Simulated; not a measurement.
# CH6B3N5 at 2 levels of theory: results, times and hardware

CH6B3N5 (SMILES N#CB1NBNB(N)N1) has 15 atoms, and is taken here as neutral and with spin multiplicity 3, which need not be its ground state. A run at the PBE0/def2-SVPD level (228 basis functions) finished in 4.0 min, on 2 threads of an AMD EPYC (Zen 3).

Neighbour distances include: C–N 1.16 Å, B–N 1.41 to 1.45 Å, B–C 1.56 Å, N–H 1.01 Å. Single point, computed with an electronic-structure code. Settings: def2-SVPD (228 functions); unrestricted. PBE0 took 4.0 min on 2 threads of an AMD EPYC (Zen 3). Result: energy −389.41685 hartree.

Another geometry was used too. Neighbour distances include: C–N 1.15 Å, B–N 1.41 to 1.44 Å, B–C 1.54 Å, N–H 1.00 to 1.01 Å. Single point, computed with an electronic-structure code. Settings: def2-SVP (156 functions); unrestricted; no search from other starts. r²SCAN-D4 took 20 s on 2 threads of an AMD EPYC (Zen 3). Result: energy −389.63438 hartree.

The PBE0/def2-SVPD run was launched with `dft run input.yaml --threads 2 --pin off --max-ram 5220MiB --events-out events.jsonl --progress --plain --runs-dir runs`.

Each time is the wall time of a single run on a host shared with other jobs, which makes it rough. The program was a development build of December 2026, and later builds may differ in speed. Unless noted, its times include a search for a lower state from other starts. Results belong to these settings; their convergence is not shown here.
